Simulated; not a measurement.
# C2H9OSi: results and run times by method

C2H9OSi (SMILES CC[SiH2][OH2+]) has 13 atoms, and is taken here with a charge of +1 and with spin multiplicity 1. A run at the CCSD(T)/def2-SVP level (105 basis functions) needed 5.4 s, on 2 threads of an Arm Neoverse V2.

Neighbour distances include: Si–O 1.90 Å, Si–C 1.85 Å, C–C 1.54 Å, Si–H 1.49 Å. Single points, computed with an electronic-structure code. Hardware for each run: 2 threads of an Arm Neoverse V2.
- PBE0 (def2-TZVPD, 238 functions; also forces): 6.0 s; energy −445.86559 hartree, HOMO–LUMO gap 7.42 eV
- MP2 (def2-TZVPP, 261 functions; 8 frozen orbitals): 3.9 s; energy −445.34808 hartree, correlation energy −0.72073 hartree
- CCSD(T) (def2-SVP, 105 functions; 8 frozen orbitals): 5.4 s; energy −444.99476 hartree, correlation energy −0.65202 hartree

No ratio to PBE0/def2-TZVPD is drawn for MP2/def2-TZVPP or CCSD(T)/def2-SVP, since the runs differ in settings.

Another geometry was used too. Neighbour distances include: Si–O 1.96 Å, Si–C 1.89 Å, C–C 1.54 Å, Si–H 1.45 to 1.46 Å. Single point, computed with an electronic-structure code. Settings: def2-SVP (105 functions); no search from other starts. r²SCAN-D4 took 1.3 s on 2 threads of an Arm Neoverse V2. Result: energy −445.76688 hartree.

The CCSD(T)/def2-SVP run was launched with `dft run input.yaml --threads 2 --pin off --max-ram 4350MiB --events-out events.jsonl --progress --plain --runs-dir runs`.

Times are wall-clock times, each measured once on a host shared with other jobs, which makes it rough. The program was a development build of December 2026, and later builds may differ in speed. Unless noted, its times include a search for a lower state from other starts. The results hold for the settings shown, and need not be converged.
